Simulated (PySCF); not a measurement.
# How long does PBE0 take for C4H4AlCl3O2?

C4H4AlCl3O2 (SMILES ClC(Cl)(Cl)C1=C[O][AlH2-][O+]=C1) has 14 atoms, and is taken here as neutral and with spin multiplicity 1. An NMR calculation at the PBE0/pcSseg-1 level (218 basis functions) took 65 s in PySCF, on 1 thread of an Arm Neoverse N1.

Neighbour distances include: C–Cl 1.78 to 1.80 Å, Al–O 1.87 to 1.88 Å, C–O 1.26 Å, C–C 1.40 to 1.50 Å. NMR calculations, computed with PySCF 2.14.0 (with in-house routines). Settings: pcSseg-1 (218 functions); density fitting. Each one ran with 1 thread of an Arm Neoverse N1.
- KT2: 87 s; mean C shielding 33.4 ppm, mean H shielding 24.45 ppm, HOMO–LUMO gap 2.87 eV
- PBE0 (continuum solvent, dichloromethane): 65 s; mean C shielding 25.8 ppm, mean H shielding 24.65 ppm, HOMO–LUMO gap 5.10 eV

No ratio is drawn from the two times, since the runs differ in settings.

Each time is the wall time of a single run on a host shared with other jobs, which makes it rough. The results hold for the settings shown, and need not be converged.
